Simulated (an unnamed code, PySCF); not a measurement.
# The cost of calculations on TiNH2Br3

TiNH2Br3 has 7 atoms, and is taken here as neutral and with spin multiplicity 1.

Neighbour distances: Ti–Br 2.33 to 2.35 Å, Ti–N 1.84 Å, N–H 1.01 Å. Single points, computed with PySCF 2.14.0. Settings: def2-TZVPP (267 functions); density fitting. Each run used 2 threads of an Intel Xeon 6975P-C (Granite Rapids).

| Method | Energy (hartree) | HOMO–LUMO gap (eV) | Dipole (D) | Wall time | Notes |
| --- | --- | --- | --- | --- | --- |
| PBE-D4 | −8626.74088 | 2.77 | 2.80 | 32 s |  |
| SVWN5 | −8615.08003 | 2.71 | 2.84 | 21 s |  |
| r²SCAN-D4 | −8628.07700 | 3.12 | 2.91 | 36 s |  |
| B3LYP-D4 | −8628.27899 | 4.45 | 2.87 | 20 s |  |
| PBE0-D4 | −8627.00785 | 4.93 | 2.92 | 18 s |  |
| ωB97M-V | −8627.63880 | 9.20 | 3.02 | 93 s |  |
| PBE-QIDH | −8625.83083 | – | – | 24 s | 48 frozen orbitals |

On like hardware and at like settings, r²SCAN-D4 took about 1.1 times as long as PBE-D4, ωB97M-V about 2.9 times and PBE-QIDH about 0.75 times. A ratio under one can come from fewer iterations or a quieter host.

Another geometry was used too. Neighbour distances: Ti–Br 2.33 to 2.34 Å, Ti–N 1.82 Å, N–H 1.02 Å. Single points, computed with the unnamed code. Each one ran with 2 threads of an Arm Neoverse V2.

| Method | Basis | Energy (hartree) | Correlation energy (hartree) | HOMO–LUMO gap (eV) | Dipole (D) | Notes |
| --- | --- | --- | --- | --- | --- | --- |
| PBE0 | def2-SVPD (193 functions) | −8625.89812 | – | 4.83 | 3.01 | also forces |
| MP2 | def2-TZVPP (267 functions) | −8623.00752 | −1.49128 | – | – | 33 frozen orbitals |
| CCSD(T) | def2-SVP (151 functions) | −8621.60911 | −1.23599 | – | – | 33 frozen orbitals |

No ratio to PBE0/def2-SVPD is drawn for MP2/def2-TZVPP or CCSD(T)/def2-SVP, since the runs differ in settings.

The CCSD(T)/def2-SVP run was launched with `dft run input.yaml --threads 2 --pin off --max-ram 6090MiB --events-out events.jsonl --progress --plain --runs-dir runs`.

Times are wall-clock times, each measured once on a host shared with other jobs, which makes it rough. Results belong to these settings; their convergence is not shown here.
